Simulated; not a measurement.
# C4H6BF at 4 levels of theory: results, times and hardware

C4H6BF (SMILES FC1=CBCC1) has 12 atoms, and is taken here as neutral and with spin multiplicity 1. A run at the CCSD(T)/def2-SVP level (114 basis functions) finished in 17 s, on 2 threads of an Arm Neoverse V1.

Neighbour distances include: C–F 1.34 Å, C–C 1.37 to 1.54 Å, B–C 1.53 to 1.59 Å, C–H 1.10 to 1.11 Å. Single points, computed with an electronic-structure code. Each run used 2 threads of an Arm Neoverse V1.
- PBE0 (def2-SVPD, 171 functions; also forces): 5.7 s; energy −280.20398 hartree, HOMO–LUMO gap 6.51 eV, dipole 1.18 D
- MP2 (def2-TZVPP, 270 functions; 6 frozen orbitals): 8.1 s; energy −280.17279 hartree, correlation energy −0.99129 hartree
- CCSD(T) (def2-SVP, 114 functions; 6 frozen orbitals): 17 s; energy −279.73454 hartree, correlation energy −0.87390 hartree

No ratio to PBE0/def2-SVPD is drawn for MP2/def2-TZVPP or CCSD(T)/def2-SVP, since the runs differ in settings.

Another geometry was used too. Neighbour distances include: C–F 1.34 Å, C–C 1.34 to 1.54 Å, B–C 1.53 to 1.59 Å, C–H 1.08 to 1.09 Å. Single point, run with an electronic-structure code. Settings: def2-SVP (114 functions); no search from other starts. r²SCAN-D4 took 2.2 s on 2 threads of an Arm Neoverse V1. Result: energy −280.34646 hartree.

The CCSD(T)/def2-SVP run was launched with `dft run input.yaml --threads 2 --pin off --max-ram 4350MiB --events-out events.jsonl --progress --plain --runs-dir runs`.

Times are wall-clock times, each measured once on a shared host, where other jobs can slow it. The program was a development build of December 2026, and later builds may differ in speed. Unless noted, its times include a search for a lower state from other starts. The results hold for the settings shown, and need not be converged.
